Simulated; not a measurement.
What PBE and CCSD(T) cost for C2H8GeO2Si

C2H8GeO2Si (SMILES O[SiH](O)C=[CH][GeH3]) has 14 atoms, and is taken here as neutral and with spin multiplicity 1. A run at the CCSD(T)/def2-TZVPP level (326 basis functions) took 6.5 s, on one NVIDIA H100 GPU and 2 threads of an AMD EPYC 7R13 (Zen 3). Every run below took under ten seconds.

Neighbour distances include: Ge–C 1.95 Å, Si–O 1.64 to 1.65 Å, Si–C 1.85 Å, C–C 1.33 Å. Single points, computed with an electronic-structure code. Hardware for each run: one NVIDIA H100 GPU and 2 threads of an AMD EPYC 7R13 (Zen 3).

Method     Basis                       Energy (hartree)  Correlation energy (hartree)  HOMO–LUMO gap (eV)  Dipole (D)  Wall time  Notes
PBE-D4     def2-TZVPP (326 functions)  −2597.42015       –                             4.85                1.65        2.0 s      also forces
r²SCAN-D4  def2-TZVPP (326 functions)  −2597.99783       –                             5.28                1.71        2.5 s      also forces
PBE0-D4    def2-TZVPP (326 functions)  −2597.51530       –                             6.97                –           1.8 s
ωB97M-V    def2-TZVPP (326 functions)  −2597.92680       –                             11.18               1.76        3.4 s      also forces
ωB97X-V    def2-TZVPP (326 functions)  −2597.84242       –                             11.46               –           2.7 s
B2PLYP     def2-TZVPP (326 functions)  −2597.49374       –                             –                   –           2.6 s      18 frozen orbitals
MP2        def2-QZVPP (627 functions)  −2596.19170       −1.51863                      –                   –           5.5 s      18 frozen orbitals
CCSD(T)    def2-TZVPP (326 functions)  −2595.88421       −1.27335                      –                   –           6.5 s      18 frozen orbitals

No ratio to PBE-D4/def2-TZVPP is drawn for the higher levels, because of different settings or a GPU on a shared host.

The CCSD(T)/def2-TZVPP run was launched with:
    dft run in.yaml --threads 2 --pin off --events-out ev --progress --plain --max-ram 22528MiB --backend cuda --devices 0, --max-vram 18GiB

Times are wall-clock times, each measured once on a shared host, where other jobs can slow it. Other jobs may have used the GPU too. The program was a development build of December 2026, and later builds may differ in speed. Unless noted, its times include a search for a lower state from other starts. Results belong to these settings; their convergence is not shown here.
